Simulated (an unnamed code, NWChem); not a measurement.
Timings for SiH2SO: BLYP, CCSD(T) and more

SiH2SO (SMILES O[Si]S) has 5 atoms, and is taken here as neutral and with spin multiplicity 1.

Neighbour distances: Si–S 2.18 Å, Si–O 1.65 Å, S–H 1.35 Å, O–H 0.96 Å. Single points, run with the unnamed code. Settings: STO-3G (25 functions). Each one ran with 1 thread of an Arm Neoverse V2.

Method    Energy (hartree)  Correlation energy (hartree)  Wall time  Notes
BLYP      −755.17475        –                             1.2 s
revPBE    −755.12049        –                             1.2 s
r²SCAN    −755.21277        –                             2.6 s
HF        −753.77372        –                             0.14 s
B3LYP     −755.27185        –                             1.2 s
PBE0      −754.95718        –                             1.2 s
ωB97M-V   −755.33830        –                             20 s
B2PLYP    −754.87114        –                             1.7 s      11 frozen orbitals
MP2       −753.86905        −0.09533                      0.14 s     11 frozen orbitals
RPA@PBE   −753.96927        −0.22838                      1.7 s      11 frozen orbitals
CCSD(T)   −753.89982        −0.12610                      0.20 s     11 frozen orbitals
CCSDT     −753.90055        −0.12683                      0.34 s     11 frozen orbitals
CCSDT(Q)  −753.90068        −0.12696                      0.38 s     11 frozen orbitals
CCSDTQ    −753.90060        −0.12688                      7.2 s      11 frozen orbitals
full CI   −753.90055        –                             17 s       11 frozen orbitals

With matching settings and hardware, B2PLYP took about 1.5 times as long as BLYP, RPA@PBE about 1.5 times and full CI about 14 times. No ratio to BLYP is drawn for some of the others, because of different settings or a very short run. CCSDTQ lies 0.78 millihartree below CCSD(T).

The geometry is the same as above. Single points, computed with NWChem 7.3.0.

Method         Basis                       Energy (hartree)  Correlation energy (hartree)  Dipole (D)  Hardware                                               Notes
BP86           aug-cc-pVDZ (95 functions)  −764.23687        –                             1.86        1 thread, AMD EPYC 9R45 (Zen 5)
r²SCAN-D3(BJ)  6-31G* (54 functions)       −764.00612        –                             2.56        1 thread, Intel Xeon Platinum 8488C (Sapphire Rapids)
HF             6-31G* (54 functions)       −762.48272        –                             –           1 thread, AMD EPYC 9R45 (Zen 5)
PBE0-D3(BJ)    def2-SVP                    −763.53248        –                             –           1 thread, Intel Xeon Platinum 8488C (Sapphire Rapids)
CCSD(T)        6-31G* (54 functions)       −762.89461        −0.41189                      –           1 thread, Intel Xeon Platinum 8488C (Sapphire Rapids)  11 frozen orbitals

No ratio to BP86/aug-cc-pVDZ is drawn for r²SCAN-D3(BJ)/6-31G*, PBE0-D3(BJ)/def2-SVP or CCSD(T)/6-31G*, since the runs differ in hardware and settings.

The CCSD(T)/6-31G* run was launched with:
    nwchem h2ossi.nw > h2ossi.out

Each time is the wall time of a single run on a host shared with other jobs, which makes it rough. The unnamed code was a development build of December 2026, and later builds may differ in speed. Unless noted, its times include a search for a lower state from other starts. Results belong to these settings; their convergence is not shown here.
